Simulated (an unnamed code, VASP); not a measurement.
# Cd3GeTe4: PBEsol and r²SCAN

The system is a crystal of composition Cd3GeTe4. A relaxation of cell and atoms at the r²SCAN+rVV10 level (8 atoms, 6×6×6 k mesh) needed 3.1 min in the unnamed code, on 4 threads of an Arm Neoverse V1.

Starting cell: 8 atoms, space group I-42m, edges of 8.009 Å, angles of 131.7°, 131.7° and 70.7°, 35.04 Å³ per atom. Relaxation of cell and atoms, computed with the unnamed code. Settings: plane waves to 500 eV with PAW; a 6×6×6 k mesh; no spin polarisation. r²SCAN+rVV10 took 3.1 min on 4 threads of an Arm Neoverse V1. Result: relaxed volume 35.47 Å³/atom, gap 1.05 eV.

The cell is the same as at the start above. Single point with forces and stress, computed with VASP 6.6.1. Settings: plane waves to 520 eV with PAW (Cd, Ge_d, Te); a 6×6×6 k mesh; no spin polarisation. PBEsol result: gap 0.74 eV, pressure 0.1 GPa, largest force 0.011 eV/Å.

The r²SCAN+rVV10 run was launched with `dft run input.yaml --threads 4 --pin off --max-ram 4608MiB --backend cpu --events-out ev --progress --plain --runs-dir out`.

Times are wall-clock times, each measured once on a shared host, where other jobs can slow it. The unnamed code was a development build of December 2026, and later builds may differ in speed. Gaps are read on the k mesh, which can miss the band edges. The results hold for the settings shown, and need not be converged.
